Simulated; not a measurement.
# CH8B2OSi at 8 levels of theory: results, times and hardware

CH8B2OSi has 13 atoms, and is taken here as neutral and with spin multiplicity 1. A run at the CCSD(T)/def2-TZVPP level (278 basis functions) took 2.0 min, on 4 threads of an Intel Xeon Platinum 8259CL (Cascade Lake). Every run below took under five minutes.

Neighbour distances include: Si–C 1.88 Å, B–Si 2.07 Å, B–O 1.30 Å, B–B 1.56 Å. Single points, run with an electronic-structure code. Each run used 4 threads of an Intel Xeon Platinum 8259CL (Cascade Lake).

| Method | Basis | Energy (hartree) | Correlation energy (hartree) | HOMO–LUMO gap (eV) | Dipole (D) | Wall time | Notes |
| --- | --- | --- | --- | --- | --- | --- | --- |
| PBE-D4 | def2-TZVPP (278 functions) | −457.05404 | – | 4.53 | 3.09 | 3.1 s | also forces |
| r²SCAN-D4 | def2-TZVPP (278 functions) | −457.30263 | – | 5.07 | 3.14 | 4.8 s | also forces |
| PBE0-D4 | def2-TZVPP (278 functions) | −457.10377 | – | 6.46 | – | 3.5 s |  |
| ωB97M-V | def2-TZVPP (278 functions) | −457.31644 | – | 10.27 | 3.27 | 12 s | also forces |
| ωB97X-V | def2-TZVPP (278 functions) | −457.32676 | – | 10.69 | – | 9.0 s |  |
| B2PLYP | def2-TZVPP (278 functions) | −457.15380 | – | – | – | 7.0 s | 9 frozen orbitals |
| MP2 | def2-QZVPP (538 functions) | −456.59702 | −0.81444 | – | – | 27 s | 9 frozen orbitals |
| CCSD(T) | def2-TZVPP (278 functions) | −456.61280 | −0.84731 | – | – | 2.0 min | 9 frozen orbitals |

On like hardware and at like settings, r²SCAN-D4/def2-TZVPP took about 1.5 times as long as PBE-D4/def2-TZVPP, and ωB97M-V/def2-TZVPP about 3.7 times. No ratio to PBE-D4/def2-TZVPP is drawn for the other higher levels, since the runs differ in settings.

The CCSD(T)/def2-TZVPP run was launched with `dft run in.yaml --threads 4 --pin off --events-out ev --progress --plain --max-ram 10444MiB`.

Times are wall-clock times, each measured once on a shared host, where other jobs can slow it. The program was a development build of December 2026, and later builds may differ in speed. Unless noted, its times include a search for a lower state from other starts. Results belong to these settings; their convergence is not shown here.
